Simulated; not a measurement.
# GaSiHOCl at 3 levels of theory: results, times and hardware

GaSiHOCl (SMILES Cl[SiH+][O][Ga]) has 5 atoms, and is taken here with a charge of +1 and with spin multiplicity 1. A run at the CCSD(T)/def2-TZVP level (159 basis functions) needed 31 s, on 2 threads of an Intel Xeon Platinum 8259CL (Cascade Lake). Every run below took under a minute.

Neighbour distances: Ga–O 2.01 Å, Si–Cl 1.98 Å, Si–O 1.56 Å, Si–H 1.47 Å. Single points, run with an electronic-structure code. Each one ran with 2 threads of an Intel Xeon Platinum 8259CL (Cascade Lake).
- PBE0 (def2-TZVPD, 192 functions; also forces): 7.5 s; energy −2749.67712 hartree, HOMO–LUMO gap 5.76 eV
- CCSD(T) (def2-TZVP, 159 functions; 20 frozen orbitals): 31 s; energy −2747.82666 hartree, correlation energy −0.75345 hartree

No cost ratio is given, since the runs differ in settings.

Another geometry was used too. Neighbour distances: Ga–O 2.11 Å, Si–Cl 1.94 Å, Si–O 1.55 Å, Si–H 1.44 Å. Single point, computed with an electronic-structure code. Settings: def2-SVP (87 functions); no search from other starts. r²SCAN-D4 took 1.3 s on 2 threads of an Intel Xeon Platinum 8259CL (Cascade Lake). Result: energy −2749.57026 hartree, HOMO–LUMO gap 4.91 eV.

The CCSD(T)/def2-TZVP run was launched with `dft run input.yaml --threads 2 --pin off --max-ram 4350MiB --events-out events.jsonl --progress --plain --runs-dir runs`.

Each time is the wall time of a single run on a host shared with other jobs, which makes it rough. The program was a development build of December 2026, and later builds may differ in speed. Unless noted, its times include a search for a lower state from other starts. The results hold for the settings shown, and need not be converged.
